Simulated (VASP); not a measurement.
# MnN: results and run times by method

The system is a crystal of composition MnN. A run at the r²SCAN level (2 atoms, 7×7×7 k mesh) took 5.1 min in VASP, with 1 MPI rank on an AMD EPYC 7R43 (Zen 3). Every run below took under ten minutes.

Cell: 2 atoms, space group P-6m2, edges of 2.936, 2.936 and 2.866 Å, angles of 90°, 90° and 120°, 10.70 Å³ per atom. Single points with forces, stress and populations, computed with VASP 6.6.1. Settings: spin-polarised.

| Method | Basis | k mesh | Gap (eV) | Pressure (GPa) | Net moment (μB) | Wall time | Hardware | Notes |
| --- | --- | --- | --- | --- | --- | --- | --- | --- |
| PBE | PAW (Mn_pv, N), 600 eV | 10×10×9 | none | −29.1 | 2.93 | 31 s | 1 MPI rank, Intel Xeon Platinum 8488C (Sapphire Rapids) | also fields on a grid |
| r²SCAN | PAW (Mn_pv, N), 520 eV | 7×7×7 | none | −14.1 | 3.90 | 5.1 min | 1 MPI rank, AMD EPYC 7R43 (Zen 3) |  |

No cost ratio is given, since the runs differ in hardware and settings.

The r²SCAN run was launched with `mpirun -np 1 vasp_std > vasp.out`.

Times are wall-clock times, each measured once on a shared host, where other jobs can slow it. The results hold for the settings shown, and need not be converged.
